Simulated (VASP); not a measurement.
# LaRu2Al2Si at 2 levels of theory: results, times and hardware

The system is a crystal of composition LaRu2Al2Si. A run at the r²SCAN level (6 atoms, 8×8×6 k mesh) finished in 12 min in VASP, with 1 MPI rank on an AMD EPYC (Zen 5).

Starting cell: 6 atoms, space group P4/mmm, edges of 4.410, 4.410 and 5.929 Å, angles of 90°, 19.21 Å³ per atom. Relaxation of cell and atoms, run with VASP 6.6.1. Settings: plane waves to 600 eV with PAW (Al, La, Ru_pv, Si); a 4×4×3 k mesh; no spin polarisation. PBEsol took 19 min with 1 MPI rank on an Intel Xeon Platinum 8259CL (Cascade Lake). Result: relaxed volume 18.76 Å³/atom, no gap.

Another cell: 6 atoms, space group P4/mmm, edges of 4.399, 4.399 and 5.915 Å, angles of 90°, 19.07 Å³ per atom. Single point with forces and stress, run with VASP 6.6.1. Settings: plane waves to 550 eV with PAW (Al, La, Ru_pv, Si); an 8×8×6 k mesh; no spin polarisation. r²SCAN took 12 min with 1 MPI rank on an AMD EPYC (Zen 5). Result: no gap, pressure 0.4 GPa, largest force 0.085 eV/Å.

The time of r²SCAN includes a first step with PBE, which took 3.0 min.

Each step of the r²SCAN run was launched with `mpirun -np 1 vasp_std > vasp.out`.

Each time is the wall time of a single run on a host shared with other jobs, which makes it rough. Results belong to these settings; their convergence is not shown here.
